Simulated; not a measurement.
# How long does PBE0 take for MgSiHO2?

MgSiHO2 has 5 atoms, and is taken here with a charge of −1 and with spin multiplicity 3, which need not be its ground state. A run at the PBE0/def2-TZVPD level (167 basis functions) finished in 24 s, on 1 thread of an AMD EPYC (Zen 3). Every run below took under a minute.

Neighbour distances: Mg–Si 2.57 Å, Si–O 1.67 Å, Mg–O 1.97 Å, Mg–H 1.76 Å. Single point, computed with an electronic-structure code. Settings: def2-TZVPD (167 functions); unrestricted. PBE0 took 24 s on 1 thread of an AMD EPYC (Zen 3). Result: energy −640.38867 hartree.

Another geometry was used too. Neighbour distances: Mg–Si 2.45 Å, Si–O 1.61 Å, Mg–O 1.92 Å, Mg–H 1.69 Å. Single point, computed with an electronic-structure code. Settings: def2-SVPD (99 functions); unrestricted; no search from other starts. r²SCAN-D4 took 13 s on 1 thread of an AMD EPYC (Zen 3). Result: energy −640.30373 hartree.

The PBE0/def2-TZVPD run was launched with `dft run input.yaml --threads 1 --pin off --max-ram 2610MiB --events-out events.jsonl --progress --plain --runs-dir runs`.

Times are wall-clock times, each measured once on a shared host, where other jobs can slow it. The program was a development build of December 2026, and later builds may differ in speed. Unless noted, its times include a search for a lower state from other starts. The results hold for the settings shown, and need not be converged.
